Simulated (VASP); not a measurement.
# The cost of calculations on Zr4AgSe3

The system is a crystal of composition Zr4AgSe3. A run at the r²SCAN level (8 atoms, 6×6×10 k mesh) needed 26 min in VASP, with 1 MPI rank on an AMD EPYC (Zen 5).

Cell: 8 atoms, space group P4/mmm, edges of 6.763, 6.763 and 3.381 Å, angles of 90°, 19.33 Å³ per atom. Single points with forces, stress and fields on a grid, run with VASP 6.6.1. Settings: a 6×6×10 k mesh; no spin polarisation.

| Method | Basis | Gap (eV) | Pressure (GPa) | Largest force (eV/Å) | Wall time | Hardware |
| --- | --- | --- | --- | --- | --- | --- |
| PBE | PAW (Ag, Se, Zr_sv), 500 eV | none | 0.1 | 0.005 | 3.5 min | 1 MPI rank, Intel Xeon (Emerald Rapids) |
| r²SCAN | PAW (Ag, Se, Zr_sv), 550 eV | none | −0.7 | 0.087 | 26 min | 1 MPI rank, AMD EPYC (Zen 5) |

No cost ratio is given, since the runs differ in hardware and settings. The time of r²SCAN includes a first step with PBE, which took 5.3 min.

Each step of the r²SCAN run was launched with `mpirun -np 1 vasp_std > vasp.out`.

Times are wall-clock times, each measured once on a shared host, where other jobs can slow it. The results hold for the settings shown, and need not be converged.
